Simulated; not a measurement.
# How long does CCSD(T) take for Au4Si?

Au4Si has 5 atoms, and is taken here as neutral and with spin multiplicity 1. A run at the CCSD(T)/def2-SVP level (146 basis functions) finished in 2.7 min, on 4 threads of an Intel Xeon Platinum 8259CL (Cascade Lake), building on an earlier run. Every run below took under five minutes.

Neighbour distances: Au–Au 2.81 Å, Au–Si 2.34 to 2.61 Å. Single points, run with an electronic-structure code. Settings: no search from other starts; core potential; started from an earlier run. Each run used 4 threads of an Intel Xeon Platinum 8259CL (Cascade Lake).

| Method | Basis | Energy (hartree) | Correlation energy (hartree) | HOMO–LUMO gap (eV) | Dipole (D) | Wall time | Notes |
| --- | --- | --- | --- | --- | --- | --- | --- |
| PBE-D4 | def2-TZVP (197 functions) | −832.63840 | – | 1.89 | – | 4.8 s |  |
| r²SCAN-D4 | def2-TZVP (197 functions) | −832.80718 | – | 2.08 | – | 9.0 s |  |
| B3LYP-D4 | def2-TZVP (197 functions) | −832.81242 | – | 2.97 | – | 8.5 s |  |
| PBE0-D4 | def2-TZVP (197 functions) | −832.45259 | – | 3.33 | 0.79 | 13 s | also forces |
| r²SCAN0-D4 | def2-TZVP (197 functions) | −832.54321 | – | 3.45 | – | 12 s |  |
| MP2 | def2-TZVP (197 functions) | −830.09903 | −1.92953 | – | – | 8.5 s | 5 frozen orbitals |
| RPA@PBE | def2-TZVP (197 functions) | −830.47472 | −2.41623 | – | – | 13 s | 5 frozen orbitals |
| CCSD(T) | def2-SVP (146 functions) | −829.57624 | −1.53807 | – | – | 2.7 min | 5 frozen orbitals |

No ratio to PBE-D4/def2-TZVP is drawn for the higher levels, because of different settings or a start from an earlier run.

The CCSD(T)/def2-SVP run was launched with `dft run in.yaml --threads 4 --pin off --events-out ev --progress --plain --max-ram 8704MiB`.

Times are wall-clock times, each measured once on a host shared with other jobs, which makes it rough. The times of the program are those of a development build of December 2026. The results hold for the settings shown, and need not be converged.
